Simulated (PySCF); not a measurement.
# How long does CCSD(T) take for C2H6BrOSi?

C2H6BrOSi (SMILES CCO[SiH-]Br) has 11 atoms, and is taken here with a charge of −1 and with spin multiplicity 1. A run at the CCSD(T)/STO-3G level (48 basis functions) finished in 3.0 s in PySCF, on 1 thread of an Intel Xeon at 2.7 GHz. Every run below took under a minute.

Neighbour distances include: Si–Br 2.44 Å, Si–O 1.70 Å, C–O 1.36 Å, C–C 1.53 Å. Single points, run with PySCF 2.14.0. Each run used 1 thread of an Intel Xeon at 2.7 GHz.
- PBE (6-31G, 79 functions; also forces): 56 s; energy −3017.57997 hartree, HOMO–LUMO gap 3.50 eV
- HF (3-21G, 74 functions; also forces): 4.8 s; energy −3000.76264 hartree, HOMO–LUMO gap 11.40 eV
- B3LYP (6-31G, 79 functions; also forces): 49 s; energy −3018.36301 hartree, HOMO–LUMO gap 5.00 eV
- PBE0 (6-31G, 79 functions; also forces): 47 s; energy −3017.71617 hartree, HOMO–LUMO gap 5.35 eV
- MP2 (3-21G, 74 functions; 17 frozen orbitals; also forces): 9.3 s; energy −3001.13825 hartree, correlation energy −0.37561 hartree
- CCSD(T) (STO-3G, 48 functions; 17 frozen orbitals): 3.0 s; energy −2982.56732 hartree, correlation energy −0.22151 hartree

At the same numerical settings on the same kind of machine, PBE0/6-31G took about 0.83 times as long as PBE/6-31G. A ratio under one can come from fewer iterations or a quieter host. No ratio to PBE/6-31G is drawn for MP2/3-21G or CCSD(T)/STO-3G, since the runs differ in settings. The highest filled level lies above zero in at least one run, where the extra charge is then held only by the finite basis.

The CCSD(T)/STO-3G run was launched with `OMP_NUM_THREADS=1 python input.py`.

Times are wall-clock times, each measured once on a host shared with other jobs, which makes it rough. The results hold for the settings shown, and need not be converged.
